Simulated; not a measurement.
What HF and r²SCAN cost for CH2AlSi

CH2AlSi (SMILES C=[Si][Al]) has 5 atoms, and is taken here as neutral and with spin multiplicity 2. A run at the r²SCAN-D4/def2-SVP level (60 basis functions) took 3.6 s, on 1 thread of an Arm Neoverse V1. Every run below took under ten seconds.

Neighbour distances: Al–Si 2.38 Å, Si–C 1.77 Å, C–H 1.08 Å. Single points, computed with an electronic-structure code. Settings: unrestricted. Hardware for each run: 1 thread of an Arm Neoverse V1.

Method     Basis                    Energy (hartree)  Wall time  Notes
r²SCAN-D4  def2-SVP (60 functions)  −570.83436        3.6 s      no search from other starts
HF         STO-3G (25 functions)    −563.00957        0.62 s

No ratio is drawn from the two times, since the runs differ in settings. ⟨S²⟩ of the unrestricted determinant reaches 1.50, against 0.75 for a pure spin state.

The r²SCAN-D4/def2-SVP run was launched with:
    dft run input.yaml --threads 1 --pin off --max-ram 2610MiB --events-out events.jsonl --progress --plain --runs-dir runs

Times are wall-clock times, each measured once on a shared host, where other jobs can slow it. The times of the program are those of a development build of December 2026. Unless noted, its times include a search for a lower state from other starts. The results hold for the settings shown, and need not be converged.
